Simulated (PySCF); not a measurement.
# How long does PBE0 take for C3H7NO2?

C3H7NO2 (SMILES COCC(N)=O) has 13 atoms, and is taken here as neutral and with spin multiplicity 1. An NMR calculation at the PBE0/pcSseg-1 level (137 basis functions) needed 16 s in PySCF, on 1 thread of an Intel Xeon Platinum 8488C (Sapphire Rapids). Every run below took under a minute.

Neighbour distances include: C–O 1.21 to 1.41 Å, C–N 1.34 Å, C–C 1.53 Å, N–H 1.01 Å. NMR calculations, computed with PySCF 2.14.0 (with in-house routines). Settings: density fitting. Hardware for each run: 1 thread of an Intel Xeon Platinum 8488C (Sapphire Rapids).
- LDA (ANO-RCC-VDZP, 119 functions): 45 s; mean C shielding 86.0 ppm, mean H shielding 27.04 ppm, HOMO–LUMO gap 5.30 eV
- PBE0 (pcSseg-1, 137 functions; also field gradients): 16 s; mean C shielding 84.8 ppm, mean H shielding 27.57 ppm, HOMO–LUMO gap 8.30 eV

No ratio is drawn from the two times, since the runs differ in settings.

Each time is the wall time of a single run on a host shared with other jobs, which makes it rough. Results belong to these settings; their convergence is not shown here.
